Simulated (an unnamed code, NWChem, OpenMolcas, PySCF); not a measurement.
What CCSD(T) cost for C2H5ClSi

C2H5ClSi (SMILES ClC1C[SiH2]1) has 9 atoms, and is taken here as neutral and with spin multiplicity 1. A run at the CCSD(T)/def2-TZVPP level (216 basis functions) finished in 24 s in the unnamed code, on 2 threads of an Intel Xeon 6975P-C (Granite Rapids).

Neighbour distances include: C–Cl 1.76 Å, Si–C 1.85 Å, C–C 1.53 Å, Si–H 1.47 to 1.48 Å. Single points, run with the unnamed code.

Method        Basis                       Energy (hartree)  Correlation energy (hartree)  HOMO–LUMO gap (eV)  Dipole (D)  Wall time  Hardware                                               Notes
LDA           def2-TZVPP (216 functions)  −825.52449        –                             4.70                –           0.85 s     2 threads, Intel Xeon 6975P-C (Granite Rapids)
BLYP-D4       def2-TZVPP (216 functions)  −828.88130        –                             4.72                –           1.4 s      2 threads, Intel Xeon 6975P-C (Granite Rapids)
B97M-V        def2-TZVPP (216 functions)  −828.72754        –                             5.20                –           4.9 s      2 threads, Intel Xeon 6975P-C (Granite Rapids)
r²SCAN-D4     def2-TZVPP (216 functions)  −828.81332        –                             5.23                1.97        3.0 s      2 threads, Intel Xeon 6975P-C (Granite Rapids)         also forces
HF            def2-SVP (89 functions)     −826.72552        –                             13.20               –           2.5 s      1 thread, Intel Xeon Platinum 8488C (Sapphire Rapids)
CAM-B3LYP-D4  def2-TZVPP (216 functions)  −828.89417        –                             9.06                –           2.4 s      2 threads, Intel Xeon 6975P-C (Granite Rapids)
HSE06-D4      def2-TZVPP (216 functions)  −828.53439        –                             5.99                –           2.3 s      2 threads, Intel Xeon 6975P-C (Granite Rapids)
PBE0-D4       def2-TZVPP (216 functions)  −828.55406        –                             6.77                –           2.1 s      2 threads, Intel Xeon 6975P-C (Granite Rapids)
PBE-QIDH      def2-TZVPP (216 functions)  −828.36607        –                             –                   –           3.6 s      2 threads, Intel Xeon 6975P-C (Granite Rapids)         12 frozen orbitals
MP2           def2-QZVPP (404 functions)  −827.80203        −0.70082                      –                   –           14 s       2 threads, Intel Xeon 6975P-C (Granite Rapids)         12 frozen orbitals
RPA@PBE       def2-TZVPP (216 functions)  −828.13546        −1.10650                      –                   –           3.1 s      2 threads, Intel Xeon 6975P-C (Granite Rapids)         12 frozen orbitals
CCSD(T)       def2-TZVPP (216 functions)  −827.80439        −0.72864                      –                   –           24 s       2 threads, Intel Xeon 6975P-C (Granite Rapids)         12 frozen orbitals

At the same numerical settings on the same kind of machine, PBE-QIDH/def2-TZVPP took about 2.5 times as long as BLYP-D4/def2-TZVPP, RPA@PBE/def2-TZVPP about 2.2 times and CCSD(T)/def2-TZVPP about 17 times. No ratio to BLYP-D4/def2-TZVPP is drawn for r²SCAN-D4/def2-TZVPP or MP2/def2-QZVPP, since the runs differ in settings.

The geometry is the same as above. Single points, computed with OpenMolcas 26.06. Settings: def2-SVP (89 functions). Each run used 1 thread of an Intel Xeon 6975P-C (Granite Rapids).

Method   Energy (hartree)  Correlation energy (hartree)  HOMO–LUMO gap (eV)  Dipole (D)  Notes
PBE      −828.11685        –                             5.03                1.63        also forces
r²SCAN   −828.46223        –                             5.49                1.84        also forces
HF       −826.72552        –                             13.20               2.28        also forces
B3LYP    −828.59995        –                             6.69                1.75        also forces
B2PLYP   −828.19306        –                             –                   –           12 frozen orbitals
MP2      −827.23649        −0.51097                      –                   –           12 frozen orbitals
CCSD(T)  −827.30265        −0.57713                      –                   –           12 frozen orbitals

MP2 gives 89 % of the correlation energy of CCSD(T).

The geometry is the same as above. Single points, run with NWChem 7.3.0. Settings: def2-SVP (89 functions). Hardware for each run: 1 thread of an Intel Xeon 6975P-C (Granite Rapids).

Method   Energy (hartree)  Correlation energy (hartree)  HOMO–LUMO gap (eV)  Dipole (D)  Notes
PBE      −828.11685        –                             5.03                1.63        also forces
HF       −826.72552        –                             13.20               2.28        also forces
PBE0     −828.19897        –                             7.13                1.84        also forces
MP2      −827.23649        −0.51097                      –                   –           12 frozen orbitals; also forces
CCSD(T)  −827.30265        −0.57713                      –                   –           12 frozen orbitals

MP2 gives 89 % of the correlation energy of CCSD(T).

Another geometry was used too. Neighbour distances include: C–Cl 1.77 Å, Si–C 1.88 to 1.90 Å, C–C 1.53 Å, Si–H 1.45 Å. NMR calculations, run with PySCF 2.14.0 (with in-house routines). Settings: density fitting. Each one ran with 1 thread of an Arm Neoverse V1.

Method  Basis                     Mean C shielding (ppm)  Mean H shielding (ppm)  HOMO–LUMO gap (eV)  Notes
KT3     MINI (33 functions)       202.3                   29.09                   5.45                continuum solvent, tetrahydrofuran
PBE0    pcSseg-1 (107 functions)  166.7                   29.51                   6.79                also field gradients and fields on a grid

The CCSD(T)/def2-TZVPP run was launched with:
    dft run in.yaml --threads 2 --pin off --events-out ev --progress --plain --max-ram 4352MiB

Each time is the wall time of a single run on a shared host, where other jobs can slow it. The unnamed code was a development build of December 2026, and later builds may differ in speed. Unless noted, its times include a search for a lower state from other starts. Results belong to these settings; their convergence is not shown here.
